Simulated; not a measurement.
# CH6NO2Ta at 2 levels of theory: results, times and hardware

CH6NO2Ta has 11 atoms, and is taken here with a charge of +1 and with spin multiplicity 2. A run at the r²SCAN/def2-SVPD level (169 basis functions) finished in 8.5 s, on 4 threads of an AMD EPYC 9R45 (Zen 5). Every run below took under ten seconds.

Neighbour distances include: Ta–O 1.91 Å, Ta–N 1.77 Å, Ta–C 2.17 Å, O–H 0.96 Å. Single points, run with an electronic-structure code. Settings: def2-SVPD (169 functions); unrestricted; core potential. Each run used 4 threads of an AMD EPYC 9R45 (Zen 5).

| Method | Energy (hartree) | Wall time | Notes |
| --- | --- | --- | --- |
| RPBE-D4 | −303.66696 | 3.4 s | also forces |
| r²SCAN | −303.47449 | 8.5 s |  |

No ratio is drawn from the two times, since the runs differ in settings.

The r²SCAN run was launched with `dft run in.yaml --threads 4 --pin off --events-out ev --progress --plain --max-ram 10444MiB`.

Each time is the wall time of a single run on a shared host, where other jobs can slow it. The program was a development build of December 2026, and later builds may differ in speed. Unless noted, its times include a search for a lower state from other starts. The results hold for the settings shown, and need not be converged.
